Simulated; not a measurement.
# HfHCl3: results and run times by method

The system is a crystal of composition HfHCl3. A run at the r²SCAN level (10 atoms, 4×4×4 k mesh) took 57 s, on 1 thread of an Intel Xeon 6975P-C (Granite Rapids).

Cell: 10 atoms, space group Pc, edges of 7.391, 8.264 and 6.102 Å, angles of 90°, 107.2° and 90°, 35.61 Å³ per atom. Single points, run with an electronic-structure code. Settings: a 4×4×4 k mesh; no spin polarisation. Each run used 1 thread of an Intel Xeon 6975P-C (Granite Rapids).
- PBE (plane waves to 420 eV with PAW; started from an earlier run; also bands on a path): 3.6 min; gap 3.81 eV
- r²SCAN (plane waves to 500 eV with PAW; also forces and stress): 57 s; gap 4.24 eV, pressure −0.7 GPa, largest force 0.184 eV/Å

No ratio is drawn from the two times, since the runs differ in settings.

The r²SCAN run was launched with `dft run input.yaml --threads 1 --pin off --max-ram 2560MiB --backend cpu --events-out ev --progress --plain --runs-dir out`.

Each time is the wall time of a single run on a shared host, where other jobs can slow it. The program was a development build of December 2026, and later builds may differ in speed. Gaps are read on the k mesh, which can miss the band edges. Results belong to these settings; their convergence is not shown here.
